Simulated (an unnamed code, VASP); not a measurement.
# What HSE06 cost for Al32N32O

The system is a supercell of composition Al32N32O with a charge of −2 per cell. A run at the HSE06 level (65 atoms, 1×1×1 shifted k mesh) finished in 1.8 min in the unnamed code, on 7 threads of an Arm Neoverse V2.

Cell: 65 atoms, edges of 8.755 Å, angles of 90°, 10.33 Å³ per atom. Single point with forces, populations and analysis of states, run with the unnamed code. Settings: plane waves to 420 eV with PAW; a 1×1×1 shifted k mesh; no spin polarisation; symmetry off. HSE06 took 1.8 min on 7 threads of an Arm Neoverse V2. Result: gap 4.67 eV, largest force 0.287 eV/Å.

The cell is the same as above. Single point with forces, stress and fields on a grid, run with VASP 6.6.1. Settings: plane waves to 520 eV with PAW (Al, N, O); a 1×1×1 shifted k mesh; no spin polarisation; symmetry off. PBEsol result: largest force 0.044 eV/Å.

A busy host probably lengthened the run of PBEsol.

The HSE06 run was launched with `dft run in.yaml --threads 7 --pin off --max-ram 13300MiB --runs-dir r --events-out ev --progress --plain`.

Times are wall-clock times, each measured once on a host shared with other jobs, which makes it rough. The unnamed code was a development build of December 2026, and later builds may differ in speed. Gaps lie between the cell's highest filled and lowest empty level on the k mesh. The 1×1×1 mesh is coarse, and a denser one would cost more. Results belong to these settings; their convergence is not shown here.
